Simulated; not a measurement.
Timings for Au2F3: PBE, CCSD(T) and more

Au2F3 has 5 atoms, and is taken here as neutral and with spin multiplicity 2. A run at the CCSD(T)/def2-SVP level (106 basis functions) finished in 59 s, on 4 threads of an Intel Xeon at 2.6 GHz, building on an earlier run.

Neighbour distances: Au–Au 2.54 Å, Au–F 1.91 to 1.95 Å. Single points, computed with an electronic-structure code. Settings: unrestricted; no search from other starts; core potential; started from an earlier run. Each one ran with 4 threads of an Intel Xeon at 2.6 GHz.

Method      Basis                      Energy (hartree)  Correlation energy (hartree)  Dipole (D)  Wall time  Notes
PBE-D4      def2-TZVP (173 functions)  −570.91047        –                             1.52        3.6 s      also forces
B97M-V      def2-TZVP (173 functions)  −570.94891        –                             –           23 s
r²SCAN-D4   def2-TZVP (173 functions)  −571.08990        –                             –           7.0 s
B3LYP-D4    def2-TZVP (173 functions)  −571.17485        –                             –           8.5 s
PBE0-D4     def2-TZVP (173 functions)  −570.76909        –                             –           9.5 s
r²SCANh-D4  def2-TZVP (173 functions)  −571.00659        –                             –           15 s
MP2         def2-TZVP (173 functions)  −569.55101        −1.61912                      –           3.3 s      3 frozen orbitals
CCSD(T)     def2-SVP (106 functions)   −568.79109        −1.26681                      –           59 s       3 frozen orbitals

No ratio to PBE-D4/def2-TZVP is drawn for the higher levels, since the runs differ in settings.

The CCSD(T)/def2-SVP run was launched with:
    dft run in.yaml --threads 4 --pin off --events-out ev --progress --plain --max-ram 4787MiB

Times are wall-clock times, each measured once on a shared host, where other jobs can slow it. The times of the program are those of a development build of December 2026. The results hold for the settings shown, and need not be converged.
